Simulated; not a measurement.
# The cost of calculations on TaNH3OClF2

TaNH3OClF2 has 9 atoms, and is taken here as neutral and with spin multiplicity 1. A geometry optimisation at the PBE0-D4/def2-SVP level (121 basis functions) needed 55 s, on 2 threads of an Arm Neoverse V2.

Neighbour distances at the start include: Ta–Cl 2.47 Å, Ta–F 1.93 Å, Ta–O 2.02 Å, Ta–N 2.16 Å. Geometry optimisation, computed with an electronic-structure code. Settings: def2-SVP (121 functions); core potential. PBE0-D4 took 55 s on 2 threads of an Arm Neoverse V2. Result: energy −848.09304 hartree, dipole 4.59 D.

Neighbour distances at the start include: Ta–Cl 2.47 Å, Ta–F 1.93 Å, Ta–O 2.02 Å, Ta–N 2.16 Å. Geometry optimisation, run with an electronic-structure code. Settings: def2-SVP (121 functions); core potential. PBE-D4 took 65 s on 2 threads of an Arm Neoverse V1. Result: energy −848.11366 hartree, dipole 3.60 D.

The PBE0-D4 run was launched with `dft run input.yaml --threads 2 --pin off --max-ram 3072MiB --backend cpu --events-out ev --progress --plain --runs-dir out`.

Each time is the wall time of a single run on a shared host, where other jobs can slow it. The program was a development build of December 2026, and later builds may differ in speed. Unless noted, its times include a search for a lower state from other starts. Results belong to these settings; their convergence is not shown here.
